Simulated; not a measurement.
# What HF and r²SCAN cost for C2H5BGa

C2H5BGa (SMILES C[CH][BH][Ga]) has 9 atoms, and is taken here as neutral and with spin multiplicity 2. A run at the r²SCAN-D4/def2-SVP level (99 basis functions) needed 3.6 s, on 2 threads of an Arm Neoverse V2.

Neighbour distances include: Ga–B 2.21 Å, C–C 1.51 Å, B–C 1.43 Å, C–H 1.09 to 1.11 Å. Single points, computed with an electronic-structure code. Settings: unrestricted. Each one ran with 2 threads of an Arm Neoverse V2.
- r²SCAN-D4 (def2-SVP, 99 functions; no search from other starts): 3.6 s; energy −2028.45075 hartree
- HF (STO-3G, 38 functions): 2.3 s; energy −2002.99596 hartree

No ratio is drawn from the two times, since the runs differ in settings. ⟨S²⟩ of the unrestricted determinant reaches 1.67, against 0.75 for a pure spin state.

The r²SCAN-D4/def2-SVP run was launched with `dft run input.yaml --threads 2 --pin off --max-ram 4350MiB --events-out events.jsonl --progress --plain --runs-dir runs`.

Times are wall-clock times, each measured once on a shared host, where other jobs can slow it. The times of the program are those of a development build of December 2026. Unless noted, its times include a search for a lower state from other starts. The results hold for the settings shown, and need not be converged.
